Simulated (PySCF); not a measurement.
# Timings for C4H10BNO2: OPBE and PBE0

C4H10BNO2 (SMILES [BH3-][N+]#CCOCOC) has 18 atoms, and is taken here as neutral and with spin multiplicity 1. An NMR calculation at the PBE0/pcSseg-1 level (186 basis functions) needed 26 s in PySCF, on 1 thread of an Intel Xeon Platinum 8375C (Ice Lake). Every run below took under a minute.

Neighbour distances include: C–O 1.38 to 1.42 Å, C–N 1.15 Å, B–N 1.45 Å, C–C 1.44 Å. NMR calculations, run with PySCF 2.14.0 (with in-house routines). Settings: density fitting. Each one ran with 1 thread of an Intel Xeon Platinum 8375C (Ice Lake).

| Method | Basis | Mean C shielding (ppm) | Mean H shielding (ppm) | HOMO–LUMO gap (eV) | Wall time | Notes |
| --- | --- | --- | --- | --- | --- | --- |
| OPBE | pcSseg-0 (92 functions) | 109.7 | 29.24 | 4.51 | 13 s |  |
| PBE0 | pcSseg-1 (186 functions) | 105.5 | 28.20 | 6.70 | 26 s | also field gradients |

No cost ratio is given, since the runs differ in settings.

Each time is the wall time of a single run on a shared host, where other jobs can slow it. Results belong to these settings; their convergence is not shown here.
